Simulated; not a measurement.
# MgAlH3O at 6 levels of theory: results, times and hardware

MgAlH3O has 6 atoms, and is taken here as neutral and with spin multiplicity 1. A run at the CCSD(T)/def2-TZVPP level (147 basis functions) needed 22 s, on 2 threads of an Arm Neoverse V1. Every run below took under a minute.

Neighbour distances: Mg–Al 3.02 Å, Mg–O 2.28 Å, Al–H 1.64 Å, O–H 0.96 to 0.97 Å. Single points, run with an electronic-structure code. Settings: def2-TZVPP (147 functions). Hardware for each run: 2 threads of an Arm Neoverse V1.
- PBE-D4: 1.5 s; energy −519.19629 hartree
- r²SCAN-D4: 3.1 s; energy −519.43180 hartree
- B3LYP-D4: 1.8 s; energy −519.58909 hartree
- PBE0-D4: 1.8 s; energy −519.23233 hartree, HOMO–LUMO gap 2.78 eV
- ωB97M-V: 7.0 s; energy −519.47162 hartree
- CCSD(T) (7 frozen orbitals): 22 s; energy −518.70638 hartree, correlation energy −0.57925 hartree

With matching settings and hardware, r²SCAN-D4 took about 2.1 times as long as PBE-D4, ωB97M-V about 4.8 times and CCSD(T) about 15 times.

The CCSD(T) run was launched with `dft run in.yaml --threads 2 --pin off --events-out ev --progress --plain --max-ram 4352MiB`.

Times are wall-clock times, each measured once on a shared host, where other jobs can slow it. The program was a development build of December 2026, and later builds may differ in speed. Unless noted, its times include a search for a lower state from other starts. Results belong to these settings; their convergence is not shown here.
